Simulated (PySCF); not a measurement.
# Timings for C4H9Ga: PBE, B3LYP and more

C4H9Ga (SMILES CC=[CH][GaH][CH3]) has 14 atoms, and is taken here as neutral and with spin multiplicity 1. An NMR calculation at the B3LYP/pcSseg-1 level (154 basis functions) finished in 15 s in PySCF, on 1 thread of an Arm Neoverse V1. Every run below took under a minute.

Neighbour distances: Ga–C 1.95 to 1.97 Å, C–C 1.35 to 1.49 Å, Ga–H 1.58 Å, C–H 1.10 Å. NMR calculations, computed with PySCF 2.14.0 (with in-house routines). Settings: pcSseg-1 (154 functions); density fitting. Hardware for each run: 1 thread of an Arm Neoverse V1.

| Method | Mean C shielding (ppm) | Mean H shielding (ppm) | HOMO–LUMO gap (eV) | Wall time |
| --- | --- | --- | --- | --- |
| BLYP | 92.5 | 28.26 | 4.12 | 24 s |
| PBE | 97.9 | 28.07 | 4.20 | 24 s |
| B3LYP | 96.6 | 28.36 | 5.62 | 15 s |
| LC-ωPBE | 106.3 | 28.39 | 10.85 | 29 s |
| PBE0 | 102.6 | 28.25 | 6.09 | 16 s |

On like hardware and at like settings, PBE0 took about 0.70 times as long as PBE. A ratio under one can come from fewer iterations or a quieter host.

Times are wall-clock times, each measured once on a shared host, where other jobs can slow it. Results belong to these settings; their convergence is not shown here.
